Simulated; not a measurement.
# AlSiH5O at 2 levels of theory: results, times and hardware

AlSiH5O (SMILES [AlH3-][O+]=[SiH2]) has 8 atoms, and is taken here as neutral and with spin multiplicity 1. A run at the r²SCAN-D4/def2-SVP level (75 basis functions) finished in 0.84 s, on 1 thread of an AMD EPYC 9R45 (Zen 5). Every run below took under ten seconds.

Neighbour distances: Si–O 1.52 Å, Al–O 1.89 Å, Si–H 1.45 Å, Al–H 1.57 to 1.58 Å. Single points, run with an electronic-structure code. Each one ran with 1 thread of an AMD EPYC 9R45 (Zen 5).
- r²SCAN-D4 (def2-SVP, 75 functions; no search from other starts): 0.84 s; energy −609.80664 hartree, HOMO–LUMO gap 1.65 eV
- HF (STO-3G, 28 functions): 0.10 s; energy −601.29980 hartree

No ratio is drawn from the two times, since the runs differ in settings.

The r²SCAN-D4/def2-SVP run was launched with `dft run input.yaml --threads 1 --pin off --max-ram 2610MiB --events-out events.jsonl --progress --plain --runs-dir runs`.

Each time is the wall time of a single run on a shared host, where other jobs can slow it. The program was a development build of December 2026, and later builds may differ in speed. Unless noted, its times include a search for a lower state from other starts. Results belong to these settings; their convergence is not shown here.
